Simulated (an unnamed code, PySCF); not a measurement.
# What PBE and CCSD(T) cost for CH2

CH2 has 3 atoms, and is taken here with a charge of +1 and with spin multiplicity 4, which need not be its ground state. A run at the CCSD(T)/def2-QZVPP level (117 basis functions) finished in 1.2 s in the unnamed code, on 4 threads of an Arm Neoverse V2.

Neighbour distances: C–H 1.08 Å. Single points, run with the unnamed code.

| Method | Basis | Energy (hartree) | Correlation energy (hartree) | Wall time | Hardware | Notes |
| --- | --- | --- | --- | --- | --- | --- |
| PBE | cc-pVDZ (24 functions) | −38.52077 | – | 0.27 s | 1 thread, Arm Neoverse V1 | unrestricted |
| B97M-V | cc-pVDZ (24 functions) | −38.57703 | – | 1.2 s | 1 thread, Arm Neoverse V1 | unrestricted |
| r²SCAN | cc-pVDZ (24 functions) | −38.56266 | – | 0.72 s | 1 thread, Arm Neoverse V1 | unrestricted |
| HF | cc-pVDZ (24 functions) | −38.38655 | – | 0.09 s | 1 thread, Arm Neoverse V1 | unrestricted |
| B3LYP | cc-pVDZ (24 functions) | −38.57720 | – | 0.30 s | 1 thread, Arm Neoverse V1 | unrestricted |
| PBE0 | cc-pVDZ (24 functions) | −38.53025 | – | 0.30 s | 1 thread, Arm Neoverse V1 | unrestricted |
| ωB97M-V | cc-pVDZ (24 functions) | −38.55049 | – | 1.1 s | 1 thread, Arm Neoverse V1 | unrestricted |
| B2PLYP | cc-pVDZ (24 functions) | −38.53389 | – | 0.36 s | 1 thread, Arm Neoverse V1 | 1 frozen orbital; unrestricted |
| RPA@PBE | cc-pVDZ (24 functions) | −38.54110 | −0.15821 | 0.33 s | 1 thread, Arm Neoverse V1 | 1 frozen orbital; unrestricted |
| MRCISD+Q(5,6) | cc-pVDZ (24 functions) | −38.47708 | – | 0.60 s | 1 thread, Arm Neoverse V1 | frozen core; restricted open-shell |
| CCSD(T) | cc-pVDZ (24 functions) | −38.47671 | −0.09016 | 0.24 s | 1 thread, Arm Neoverse V1 | 1 frozen orbital; unrestricted |
| CCSD(T) | def2-QZVPP (117 functions) | −38.51326 | −0.11275 | 1.2 s | 4 threads, Arm Neoverse V2 | 1 frozen orbital; unrestricted |
| CCSDT(Q) | cc-pVDZ (24 functions) | −38.47713 | −0.09057 | 1.6 s | 1 thread, Arm Neoverse V1 | 1 frozen orbital; unrestricted |
| CCSDTQ | cc-pVDZ (24 functions) | −38.47714 | −0.09058 | 6.0 s | 1 thread, Arm Neoverse V1 | 1 frozen orbital; unrestricted |
| full CI | cc-pVDZ (24 functions) | −38.47706 | – | 1.1 s | 1 thread, Arm Neoverse V1 | 1 frozen orbital; restricted open-shell |

No ratio to PBE/cc-pVDZ is drawn for the higher levels, because of different hardware or settings or searches for a lower state. CCSDTQ/cc-pVDZ lies 0.43 millihartree below CCSD(T)/cc-pVDZ.

Another geometry was used too. Neighbour distances: C–H 1.09 Å. Single points, computed with PySCF 2.14.0 (with in-house routines). Settings: unrestricted. Each run used 1 thread of an Arm Neoverse V2.

| Method | Basis | Energy (hartree) | Correlation energy (hartree) | Notes |
| --- | --- | --- | --- | --- |
| HF | aug-cc-pVTZ (92 functions) | −38.40091 | – | density fitting |
| PBE0-D3(BJ) | ma-def2-TZVP (47 functions) | −38.54478 | – | density fitting |
| MP2 | aug-cc-pVTZ (92 functions) | −38.49001 | −0.08910 | 1 frozen orbital |
| CCSD(T) | aug-cc-pVTZ (92 functions) | −38.51024 | −0.10933 | 1 frozen orbital |

No ratio to HF/aug-cc-pVTZ is drawn for PBE0-D3(BJ)/ma-def2-TZVP, MP2/aug-cc-pVTZ or CCSD(T)/aug-cc-pVTZ, since the runs differ in settings. MP2/aug-cc-pVTZ gives 81 % of the correlation energy of CCSD(T)/aug-cc-pVTZ.

The CCSD(T)/def2-QZVPP run was launched with `dft run in.yaml --threads 4 --pin off --events-out ev --progress --plain --max-ram 9574MiB`.

Times are wall-clock times, each measured once on a shared host, where other jobs can slow it. The unnamed code was a development build of December 2026, and later builds may differ in speed. Unless noted, its times include a search for a lower state from other starts. The results hold for the settings shown, and need not be converged.
